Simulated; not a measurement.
# How long does r²SCAN take for NbPO5?

The system is a periodic cell of composition NbPO5. A run at the r²SCAN level (28 atoms, 2×4×3 k mesh) took 1.9 min, on 1 thread of an Intel Xeon Platinum 8488C (Sapphire Rapids). Every run below took under five minutes.

Cell: 28 atoms, space group Pnma, edges of 11.390, 5.403 and 6.764 Å, angles of 90°, 14.86 Å³ per atom. Single points with forces, stress, populations and field gradients, run with an electronic-structure code. Settings: a 2×4×3 k mesh; no spin polarisation. Each run used 1 thread of an Intel Xeon Platinum 8488C (Sapphire Rapids).

| Method | Basis | Gap (eV) | Pressure (GPa) | Largest force (eV/Å) | Wall time | Notes |
| --- | --- | --- | --- | --- | --- | --- |
| PBE | PAW, 420 eV | 2.30 | 2.2 | 1.074 | 76 s | also fields on a grid |
| r²SCAN | PAW, 500 eV | 2.67 | −2.1 | 0.656 | 1.9 min |  |

No ratio is drawn from the two times, since the runs differ in settings. The forces show that the atoms are well away from equilibrium.

The r²SCAN run was launched with `dft run input.yaml --threads 1 --pin off --max-ram 2560MiB --backend cpu --events-out ev --progress --plain --runs-dir out`.

Times are wall-clock times, each measured once on a host shared with other jobs, which makes it rough. The program was a development build of December 2026, and later builds may differ in speed. Gaps are read on the k mesh, which can miss the band edges. Results belong to these settings; their convergence is not shown here.
